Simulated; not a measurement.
# Timings for Mo2Si: PBE, PBE0 and more

Mo2Si has 3 atoms, and is taken here with a charge of −1 and with spin multiplicity 2. A run at the PBE0-D4/def2-TZVPD level (123 basis functions) took 41 s, on 4 threads of an AMD EPYC 7B13 (Zen 3). Every run below took under a minute.

Neighbour distances: Mo–Mo 2.01 Å, Mo–Si 2.39 Å. Single points, run with an electronic-structure code. Settings: def2-TZVPD (123 functions); unrestricted; core potential. Each one ran with 4 threads of an AMD EPYC 7B13 (Zen 3).
- PBE-D4 (no search from other starts; started from an earlier run): 4.3 s; energy −425.80472 hartree
- r²SCAN-D4 (no search from other starts; started from an earlier run): 4.8 s; energy −425.90667 hartree
- PBE0-D4: 41 s; energy −425.70737 hartree

No ratio to PBE-D4 is drawn for r²SCAN-D4 or PBE0-D4, because of different settings or a start from an earlier run. The highest filled level lies above zero in at least one run, where the extra charge is then held only by the finite basis. ⟨S²⟩ of the unrestricted determinant reaches 1.82, against 0.75 for a pure spin state.

The PBE0-D4 run was launched with `dft run in.yaml --threads 4 --pin off --events-out ev --progress --plain --max-ram 3916MiB`.

Each time is the wall time of a single run on a shared host, where other jobs can slow it. The times of the program are those of a development build of December 2026. Unless noted, its times include a search for a lower state from other starts. Results belong to these settings; their convergence is not shown here.
